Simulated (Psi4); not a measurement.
# Timings for SiNH4S: HF, MP3 and more

SiNH4S (SMILES N[SiH2][S]) has 7 atoms, and is taken here as neutral and with spin multiplicity 4, which need not be its ground state. A run at the MP3/6-311+G** level (106 basis functions) took 26 s in Psi4, on 1 thread of an Intel Xeon Platinum 8375C (Ice Lake). Every run below took under five minutes.

Neighbour distances: Si–S 2.12 Å, Si–N 1.72 Å, Si–H 1.48 Å, N–H 1.01 Å. Single points, computed with Psi4 1.11. Settings: 6-311+G** (106 functions); unrestricted.
- HF (also forces): 9.9 s on 1 thread of an Intel Xeon Platinum 8375C (Ice Lake); energy −743.08069 hartree, dipole 5.71 D
- ωB97M-V: 4.6 min on 1 thread of an Intel Xeon Platinum 8488C (Sapphire Rapids); energy −744.59415 hartree, dipole 1.92 D
- DSD-PBEP86 (11 frozen orbitals; density fitting for correlation): 66 s on 1 thread of an Intel Xeon Platinum 8375C (Ice Lake); energy −743.93430 hartree
- MP2 (11 frozen orbitals): 11 s on 1 thread of an Intel Xeon Platinum 8375C (Ice Lake); energy −743.46966 hartree, correlation energy −0.38897 hartree
- MP3 (11 frozen orbitals): 26 s on 1 thread of an Intel Xeon Platinum 8375C (Ice Lake); energy −743.50295 hartree, correlation energy −0.42226 hartree

At the same numerical settings on the same kind of machine, MP3 took about 2.4 times as long as MP2.

The MP3 run was launched with `python h4nssi_ase.py`.

Times are wall-clock times, each measured once on a host shared with other jobs, which makes it rough. The results hold for the settings shown, and need not be converged.
